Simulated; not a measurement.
# C2H4OSi at 6 levels of theory: results, times and hardware

C2H4OSi has 8 atoms, and is taken here as neutral and with spin multiplicity 1. A run at the CCSD(T)/def2-TZVPP level (191 basis functions) needed 53 s, on 2 threads of an Arm Neoverse V1. Every run below took under a minute.

Neighbour distances include: Si–C 1.84 Å, C–O 1.15 Å, C–C 1.32 Å, Si–H 1.53 Å. No bond of normal length joins C2H2OSi and H2, which come within 3.06 Å. Single points, run with an electronic-structure code. Settings: def2-TZVPP (191 functions). Each run used 2 threads of an Arm Neoverse V1.

| Method | Energy (hartree) | Correlation energy (hartree) | HOMO–LUMO gap (eV) | Wall time | Notes |
| --- | --- | --- | --- | --- | --- |
| PBE-D4 | −442.98861 | – | – | 1.9 s |  |
| r²SCAN-D4 | −443.19889 | – | – | 3.9 s |  |
| B3LYP-D4 | −443.34700 | – | – | 2.8 s |  |
| PBE0-D4 | −443.01027 | – | 4.37 | 2.7 s |  |
| ωB97M-V | −443.22963 | – | – | 8.5 s |  |
| CCSD(T) | −442.55770 | −0.72567 | – | 53 s | 8 frozen orbitals |

With matching settings and hardware, r²SCAN-D4 took about 2.0 times as long as PBE-D4, ωB97M-V about 4.5 times and CCSD(T) about 28 times.

The CCSD(T) run was launched with `dft run in.yaml --threads 2 --pin off --events-out ev --progress --plain --max-ram 4352MiB`.

Each time is the wall time of a single run on a host shared with other jobs, which makes it rough. The times of the program are those of a development build of December 2026. Unless noted, its times include a search for a lower state from other starts. Results belong to these settings; their convergence is not shown here.
